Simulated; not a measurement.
# How long does CCSD(T) take for GaBSiH5OCl?

GaBSiH5OCl (SMILES O[B]([SiH3])[GaH][Cl]) has 10 atoms, and is taken here as neutral and with spin multiplicity 1. A run at the CCSD(T)/def2-TZVPP level (264 basis functions) needed 5.1 min, on 4 threads of an Arm Neoverse V1. Every run below took under ten minutes.

Neighbour distances include: Ga–Cl 2.21 Å, Ga–B 2.13 Å, B–Si 2.02 Å, B–O 1.34 Å. Single points, computed with an electronic-structure code. Each one ran with 4 threads of an Arm Neoverse V1.

| Method | Basis | Energy (hartree) | Correlation energy (hartree) | HOMO–LUMO gap (eV) | Dipole (D) | Wall time | Notes |
| --- | --- | --- | --- | --- | --- | --- | --- |
| LDA | def2-TZVPP (264 functions) | −2771.24405 | – | 2.54 | – | 3.0 s |  |
| revPBE-D4 | def2-TZVPP (264 functions) | −2777.47436 | – | 2.70 | – | 4.1 s |  |
| B97M-V | def2-TZVPP (264 functions) | −2777.19764 | – | 2.99 | – | 17 s |  |
| r²SCAN-D4 | def2-TZVPP (264 functions) | −2777.64885 | – | 2.99 | 1.09 | 9.0 s | also forces |
| HSE06-D4 | def2-TZVPP (264 functions) | −2777.11098 | – | 3.77 | – | 7.0 s |  |
| LC-ωPBE | def2-TZVPP (264 functions) | −2777.23455 | – | 9.22 | – | 5.5 s |  |
| PBE0-D4 | def2-TZVPP (264 functions) | −2777.13175 | – | 4.54 | – | 7.5 s |  |
| B2PLYP | def2-TZVPP (264 functions) | −2777.07575 | – | – | – | 8.5 s | 21 frozen orbitals |
| MP2 | def2-QZVPP (493 functions) | −2775.53018 | −1.17947 | – | – | 47 s | 21 frozen orbitals |
| RPA@PBE | def2-TZVPP (264 functions) | −2775.66102 | −1.46029 | – | – | 7.0 s | 21 frozen orbitals |
| CCSD(T) | def2-TZVPP (264 functions) | −2775.24648 | −0.96212 | – | – | 5.1 min | 21 frozen orbitals |

At the same numerical settings on the same kind of machine, B2PLYP/def2-TZVPP took about 2.9 times as long as LDA/def2-TZVPP, RPA@PBE/def2-TZVPP about 2.4 times and CCSD(T)/def2-TZVPP about 100 times. No ratio to LDA/def2-TZVPP is drawn for r²SCAN-D4/def2-TZVPP or MP2/def2-QZVPP, since the runs differ in settings.

The CCSD(T)/def2-TZVPP run was launched with `dft run in.yaml --threads 4 --pin off --events-out ev --progress --plain --max-ram 10444MiB`.

Each time is the wall time of a single run on a shared host, where other jobs can slow it. The times of the program are those of a development build of December 2026. Unless noted, its times include a search for a lower state from other starts. Results belong to these settings; their convergence is not shown here.
